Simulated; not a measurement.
# What PBE and CCSD(T) cost for BH4O3Br

BH4O3Br has 9 atoms, and is taken here as neutral and with spin multiplicity 1. A run at the CCSD(T)/def2-TZVPP level (228 basis functions) finished in 89 s, on 8 threads of an Arm Neoverse V2. Every run below took under five minutes.

Neighbour distances: B–Br 1.93 Å, B–O 1.35 Å, O–H 0.96 Å. No bond of normal length joins BH2O2Br and H2O, which come within 2.05 Å. The geometry need not be a minimum. Single points, computed with an electronic-structure code. Each one ran with 8 threads of an Arm Neoverse V2.

| Method | Basis | Energy (hartree) | Correlation energy (hartree) | HOMO–LUMO gap (eV) | Wall time | Notes |
| --- | --- | --- | --- | --- | --- | --- |
| BLYP-D4 | def2-TZVPP (228 functions) | −2827.34122 | – | – | 0.90 s |  |
| PBE-D4 | def2-TZVPP (228 functions) | −2826.69212 | – | – | 0.85 s |  |
| B97M-V | def2-TZVPP (228 functions) | −2826.83224 | – | – | 3.4 s |  |
| r²SCAN-D4 | def2-TZVPP (228 functions) | −2827.21479 | – | – | 1.7 s |  |
| HF | STO-3G (42 functions) | −2793.00123 | – | – | 0.10 s |  |
| B3LYP-D4 | def2-TZVPP (228 functions) | −2827.39973 | – | – | 1.1 s |  |
| PBE0-D4 | def2-TZVPP (228 functions) | −2826.78610 | – | 8.38 | 1.3 s |  |
| ωB97M-V | def2-TZVPP (228 functions) | −2827.13271 | – | – | 3.5 s |  |
| PBE-QIDH | def2-TZVPP (228 functions) | −2826.44326 | – | – | 2.4 s | 13 frozen orbitals |
| MP2 | def2-QZVPP (437 functions) | −2825.85343 | −1.49838 | – | 8.5 s | 13 frozen orbitals |
| RPA@PBE | def2-TZVPP (228 functions) | −2825.92248 | −1.68623 | – | 3.2 s | 13 frozen orbitals |
| CCSD(T) | def2-TZVPP (228 functions) | −2825.46081 | −1.16737 | – | 89 s | 13 frozen orbitals |

At the same numerical settings on the same kind of machine, PBE-QIDH/def2-TZVPP took about 0.70 times as long as B97M-V/def2-TZVPP, RPA@PBE/def2-TZVPP about as long and CCSD(T)/def2-TZVPP about 26 times. A ratio under one can come from fewer iterations or a quieter host. No ratio to B97M-V/def2-TZVPP is drawn for MP2/def2-QZVPP, since the runs differ in settings.

The CCSD(T)/def2-TZVPP run was launched with `dft run in.yaml --threads 8 --pin off --events-out ev --progress --plain --max-ram 19148MiB`.

Each time is the wall time of a single run on a host shared with other jobs, which makes it rough. The times of the program are those of a development build of December 2026. Unless noted, its times include a search for a lower state from other starts. The results hold for the settings shown, and need not be converged.
